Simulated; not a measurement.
# Timings for CH4OSi2: PBE, CCSD(T) and more

CH4OSi2 (SMILES O=C=[SiH][SiH3]) has 8 atoms, and is taken here as neutral and with spin multiplicity 1. A run at the CCSD(T)/def2-TZVPP level (202 basis functions) finished in 78 s, on 2 threads of an Arm Neoverse V1. Every run below took under five minutes.

Neighbour distances: Si–Si 2.38 Å, Si–C 1.84 Å, C–O 1.14 Å, Si–H 1.49 to 1.51 Å. Single points, computed with an electronic-structure code. Settings: def2-TZVPP (202 functions). Each one ran with 2 threads of an Arm Neoverse V1.

| Method | Energy (hartree) | Correlation energy (hartree) | HOMO–LUMO gap (eV) | Wall time | Notes |
| --- | --- | --- | --- | --- | --- |
| PBE-D4 | −694.32081 | – | – | 2.6 s |  |
| r²SCAN-D4 | −694.62710 | – | – | 6.0 s |  |
| B3LYP-D4 | −694.79365 | – | – | 3.5 s |  |
| PBE0-D4 | −694.36820 | – | 4.98 | 3.6 s |  |
| ωB97M-V | −694.65219 | – | – | 11 s |  |
| CCSD(T) | −693.62564 | −0.68938 | – | 78 s | 12 frozen orbitals |

On like hardware and at like settings, r²SCAN-D4 took about 2.3 times as long as PBE-D4, ωB97M-V about 4.3 times and CCSD(T) about 30 times.

Neighbour distances at the start: Si–Si 2.40 Å, Si–C 1.85 Å, C–O 1.16 Å, Si–H 1.51 to 1.53 Å. Geometry optimisation, run with an electronic-structure code. Settings: def2-TZVP. MP2 took 2.0 min on 1 thread of an Arm Neoverse V2. Result: energy −693.54330 hartree, correlation energy −0.60981 hartree.

The CCSD(T)/def2-TZVPP run was launched with `dft run in.yaml --threads 2 --pin off --events-out ev --progress --plain --max-ram 4352MiB`.

Each time is the wall time of a single run on a shared host, where other jobs can slow it. The times of the program are those of a development build of December 2026. Unless noted, its times include a search for a lower state from other starts. Results belong to these settings; their convergence is not shown here.
